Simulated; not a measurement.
# Timings for InGeSiH3: r²SCAN, PBE0 and more

InGeSiH3 has 6 atoms, and is taken here as neutral and with spin multiplicity 1. A run at the PBE0/def2-TZVPD level (180 basis functions) finished in 18 s, on 2 threads of an Intel Xeon Platinum 8259CL (Cascade Lake). Every run below took under a minute.

Neighbour distances: In–Ge 2.89 Å, Ge–Si 2.36 Å, Si–H 1.47 to 1.54 Å. Single points, computed with an electronic-structure code. Each run used 2 threads of an Intel Xeon Platinum 8259CL (Cascade Lake).

| Method | Basis | Energy (hartree) | HOMO–LUMO gap (eV) | Wall time | Notes |
| --- | --- | --- | --- | --- | --- |
| r²SCAN-D4 | def2-SVP (91 functions) | −2558.07703 | 0.09 | 1.7 s | no search from other starts; core potential |
| HF | STO-3G (57 functions) | −8021.86704 | – | 0.97 s |  |

No ratio is drawn from the two times, since the runs differ in settings.

Another geometry was used too. Neighbour distances: In–Ge 2.68 Å, Ge–Si 2.48 Å, Si–H 1.50 to 1.51 Å. Single point, computed with an electronic-structure code. Settings: def2-TZVPD (180 functions); core potential. PBE0 took 18 s on 2 threads of an Intel Xeon Platinum 8259CL (Cascade Lake). Result: energy −2558.02326 hartree.

The PBE0/def2-TZVPD run was launched with `dft run input.yaml --threads 2 --pin off --max-ram 4350MiB --events-out events.jsonl --progress --plain --runs-dir runs`.

Times are wall-clock times, each measured once on a shared host, where other jobs can slow it. The program was a development build of December 2026, and later builds may differ in speed. Unless noted, its times include a search for a lower state from other starts. Results belong to these settings; their convergence is not shown here.
